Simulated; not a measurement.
# ZrHO at 12 levels of theory: results, times and hardware

ZrHO has 3 atoms, and is taken here with a charge of +1 and with spin multiplicity 1. A run at the CCSD(T)/def2-QZVPP level (168 basis functions) needed 7.0 s, on one NVIDIA H100 GPU and 2 threads of an AMD EPYC 7R13 (Zen 3). Every run below took under five minutes.

Neighbour distances: Zr–O 1.80 Å, O–H 0.97 Å. The geometry need not be a minimum. Single points, computed with an electronic-structure code. Settings: core potential.

| Method | Basis | Energy (hartree) | Correlation energy (hartree) | Wall time | Hardware | Notes |
| --- | --- | --- | --- | --- | --- | --- |
| PBE | def2-TZVPP (101 functions) | −122.56121 | – | 21 s | 1 thread, AMD EPYC 7R13 (Zen 3) | unrestricted |
| B97M-V | def2-TZVPP (101 functions) | −122.60872 | – | 71 s | 1 thread, AMD EPYC 7R13 (Zen 3) | unrestricted |
| r²SCAN | def2-TZVPP (101 functions) | −122.61597 | – | 37 s | 1 thread, AMD EPYC 7R13 (Zen 3) | unrestricted; also forces |
| HF | def2-TZVPP (101 functions) | −121.78779 | – | 6.5 s | 1 thread, AMD EPYC 7R13 (Zen 3) | unrestricted |
| B3LYP | def2-TZVPP (101 functions) | −122.64580 | – | 23 s | 1 thread, AMD EPYC 7R13 (Zen 3) | unrestricted |
| PBE0 | def2-TZVPP (101 functions) | −122.53565 | – | 18 s | 1 thread, AMD EPYC 7R13 (Zen 3) | unrestricted; also forces |
| ωB97M-V | def2-TZVPP (101 functions) | −122.52088 | – | 40 s | 1 thread, AMD EPYC 7R13 (Zen 3) | unrestricted; also forces |
| B2PLYP | def2-TZVPP (101 functions) | −122.42720 | – | 16 s | 1 thread, AMD EPYC 7R13 (Zen 3) | 5 frozen orbitals; unrestricted |
| RPA@PBE | def2-TZVPP (101 functions) | −122.24682 | −0.49060 | 31 s | 1 thread, AMD EPYC 7R13 (Zen 3) | 5 frozen orbitals; unrestricted |
| MRCISD+Q(2,2) | def2-SVP (50 functions) | −121.90865 | – | 2.6 s | 1 × NVIDIA H100 + 2 threads, AMD EPYC 7R13 (Zen 3) | frozen core |
| CCSD(T) | def2-TZVPP (101 functions) | −122.08969 | −0.34939 | 12 s | 1 × NVIDIA H100 + 2 threads, AMD EPYC 7R13 (Zen 3) | 5 frozen orbitals |
| CCSD(T) | def2-QZVPP (168 functions) | −122.11615 | −0.37001 | 7.0 s | 1 × NVIDIA H100 + 2 threads, AMD EPYC 7R13 (Zen 3) | 5 frozen orbitals |

No ratio to PBE/def2-TZVPP is drawn for the higher levels, because of different hardware or settings or searches for a lower state. ⟨S²⟩ of the unrestricted determinant reaches 1.00, against 0.00 for a pure spin state. A busy host probably lengthened the run of MRCISD+Q(2,2)/def2-SVP.

Another geometry was used too. Neighbour distances: Zr–O 1.62 Å, O–H 0.97 Å. The geometry need not be a minimum. Single points, computed with an electronic-structure code. Settings: def2-SVP (50 functions); core potential.

| Method | Energy (hartree) | Correlation energy (hartree) | Wall time | Hardware | Notes |
| --- | --- | --- | --- | --- | --- |
| PBE | −122.41385 | – | 9.0 s | 1 thread, AMD EPYC 7R13 (Zen 3) | unrestricted |
| CCSDTQ | −121.87444 | −0.28154 | 12 s | 1 × NVIDIA H100 + 2 threads, AMD EPYC 7R13 (Zen 3) | 5 frozen orbitals |

No cost ratio is given, since the runs differ in hardware and settings. ⟨S²⟩ of the unrestricted determinant reaches 0.96, against 0.00 for a pure spin state. A busy host probably lengthened the run of PBE.

The CCSD(T)/def2-QZVPP run was launched with `dft run in.yaml --threads 2 --pin off --events-out ev --progress --plain --max-ram 16896MiB --backend cuda --devices 0, --max-vram 18GiB`.

Times are wall-clock times, each measured once on a shared host, where other jobs can slow it. Other jobs may have used the GPU too. The program was a development build of December 2026, and later builds may differ in speed. Unless noted, its times include a search for a lower state from other starts. Results belong to these settings; their convergence is not shown here.
